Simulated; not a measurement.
# How long does r²SCAN take for BSi2H5O?

BSi2H5O (SMILES [SiH]OB[SiH3]) has 9 atoms, and is taken here as neutral and with spin multiplicity 1. A run at the r²SCAN-D4/def2-SVP level (89 basis functions) finished in 1.6 s, on 2 threads of an Arm Neoverse V1.

Neighbour distances include: Si–O 1.61 Å, B–Si 1.98 Å, B–O 1.31 Å, Si–H 1.47 to 1.49 Å. Single points, run with an electronic-structure code. Hardware for each run: 2 threads of an Arm Neoverse V1.

| Method | Basis | Energy (hartree) | Wall time | Notes |
| --- | --- | --- | --- | --- |
| r²SCAN-D4 | def2-SVP (89 functions) | −681.68115 | 1.6 s | no search from other starts |
| HF | STO-3G (33 functions) | −672.35131 | 0.14 s |  |

No cost ratio is given, since the runs differ in settings.

The r²SCAN-D4/def2-SVP run was launched with `dft run input.yaml --threads 2 --pin off --max-ram 4350MiB --events-out events.jsonl --progress --plain --runs-dir runs`.

Times are wall-clock times, each measured once on a host shared with other jobs, which makes it rough. The program was a development build of December 2026, and later builds may differ in speed. Unless noted, its times include a search for a lower state from other starts. Results belong to these settings; their convergence is not shown here.
